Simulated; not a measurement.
# What PBE and PBE0 cost for WH4OCl3F

WH4OCl3F has 10 atoms, and is taken here as neutral and with spin multiplicity 1. A geometry optimisation at the PBE0/def2-SVP level (134 basis functions) took 37 s, on 4 threads of an Arm Neoverse V2.

Neighbour distances at the start include: W–Cl 2.30 to 2.34 Å, W–F 1.85 Å, W–O 1.87 Å, W–H 1.67 Å. No bond of normal length joins WH2OCl3F and H2, which come within 2.13 Å. Geometry optimisation, run with an electronic-structure code. Settings: def2-SVP (134 functions); core potential. PBE0 took 37 s on 4 threads of an Arm Neoverse V2. Result: energy −1624.08482 hartree, dipole 1.91 D.

Neighbour distances at the start include: W–Cl 2.29 to 2.45 Å, W–F 1.89 Å, W–O 1.91 Å, W–H 1.68 Å. No bond of normal length joins WH2OCl3F and H2, which come within 2.22 Å. Geometry optimisation, computed with an electronic-structure code. Settings: def2-SVP (134 functions); core potential. PBE-D4 took 54 s on 4 threads of an Arm Neoverse V2. Result: energy −1624.07437 hartree, dipole 0.70 D.

The PBE0 run was launched with `dft run input.yaml --threads 4 --pin off --max-ram 5120MiB --backend cpu --events-out ev --progress --plain --runs-dir out`.

Each time is the wall time of a single run on a shared host, where other jobs can slow it. The program was a development build of December 2026, and later builds may differ in speed. Unless noted, its times include a search for a lower state from other starts. Results belong to these settings; their convergence is not shown here.
